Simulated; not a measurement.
What LDA and CCSD(T) cost for C4H2F4

C4H2F4 (SMILES FC(F)C#CC(F)F) has 10 atoms, and is taken here as neutral and with spin multiplicity 1. A run at the CCSD(T)/def2-TZVPP level (276 basis functions) finished in 1.9 min, on 4 threads of an Intel Xeon 6975P-C (Granite Rapids). Every run below took under five minutes.

Neighbour distances: C–F 1.35 Å, C–C 1.20 to 1.46 Å, C–H 1.09 Å. Single points, run with an electronic-structure code. Hardware for each run: 4 threads of an Intel Xeon 6975P-C (Granite Rapids).

Method     Basis                       Energy (hartree)  Correlation energy (hartree)  HOMO–LUMO gap (eV)  Dipole (D)  Wall time  Notes
LDA        def2-TZVPP (276 functions)  −549.22804        –                             5.95                –           0.80 s
revPBE-D4  def2-TZVPP (276 functions)  −552.99738        –                             6.09                –           1.2 s
B97M-V     def2-TZVPP (276 functions)  −553.01171        –                             6.68                –           4.2 s
r²SCAN-D4  def2-TZVPP (276 functions)  −552.90165        –                             6.55                0.04        2.6 s      also forces
HSE06-D4   def2-TZVPP (276 functions)  −552.57089        –                             7.60                –           2.3 s
PBE0-D4    def2-TZVPP (276 functions)  −552.59512        –                             8.39                –           1.9 s
ωB97X-V    def2-TZVPP (276 functions)  −552.97382        –                             13.10               –           4.3 s
PBE-QIDH   def2-TZVPP (276 functions)  −552.51445        –                             –                   –           3.7 s      8 frozen orbitals
MP2        def2-QZVPP (516 functions)  −552.30815        −1.73827                      –                   –           16 s       8 frozen orbitals
RPA@PBE    def2-TZVPP (276 functions)  −552.87799        −2.42710                      –                   –           4.4 s      8 frozen orbitals
CCSD(T)    def2-TZVPP (276 functions)  −552.22268        −1.67596                      –                   –           1.9 min    8 frozen orbitals

On like hardware and at like settings, PBE-QIDH/def2-TZVPP took about 3.1 times as long as revPBE-D4/def2-TZVPP, RPA@PBE/def2-TZVPP about 3.7 times and CCSD(T)/def2-TZVPP about 95 times. No ratio to revPBE-D4/def2-TZVPP is drawn for r²SCAN-D4/def2-TZVPP or MP2/def2-QZVPP, since the runs differ in settings.

The CCSD(T)/def2-TZVPP run was launched with:
    dft run in.yaml --threads 4 --pin off --events-out ev --progress --plain --max-ram 11315MiB

Times are wall-clock times, each measured once on a shared host, where other jobs can slow it. The times of the program are those of a development build of December 2026. Unless noted, its times include a search for a lower state from other starts. Results belong to these settings; their convergence is not shown here.
